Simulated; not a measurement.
# How long does CCSD(T) take for C4H5O2P?

C4H5O2P (SMILES COc1occp1) has 12 atoms, and is taken here as neutral and with spin multiplicity 1. A run at the CCSD(T)/def2-SVP level (127 basis functions) finished in 24 s, on 2 threads of an Arm Neoverse V2. Every run below took under a minute.

Neighbour distances: C–P 1.75 to 1.80 Å, C–O 1.33 to 1.42 Å, C–C 1.35 Å, C–H 1.09 to 1.10 Å. Single points, run with an electronic-structure code. Hardware for each run: 2 threads of an Arm Neoverse V2.

| Method | Basis | Energy (hartree) | Correlation energy (hartree) | Wall time | Notes |
| --- | --- | --- | --- | --- | --- |
| MP2 | def2-TZVPP (298 functions) | −646.18166 | −1.25502 | 11 s | 11 frozen orbitals |
| CCSD(T) | def2-SVP (127 functions) | −645.54437 | −1.09200 | 24 s | 11 frozen orbitals |

No ratio is drawn from the two times, since the runs differ in settings.

Another geometry was used too. Neighbour distances: C–P 1.73 to 1.77 Å, C–O 1.33 to 1.41 Å, C–C 1.35 Å, C–H 1.07 to 1.10 Å. Single point, computed with an electronic-structure code. Settings: def2-SVP (127 functions); no search from other starts. r²SCAN-D4 took 2.4 s on 2 threads of an Arm Neoverse V2. Result: energy −646.67262 hartree.

The CCSD(T)/def2-SVP run was launched with `dft run input.yaml --threads 2 --pin off --max-ram 4350MiB --events-out events.jsonl --progress --plain --runs-dir runs`.

Each time is the wall time of a single run on a shared host, where other jobs can slow it. The times of the program are those of a development build of December 2026. Unless noted, its times include a search for a lower state from other starts. Results belong to these settings; their convergence is not shown here.
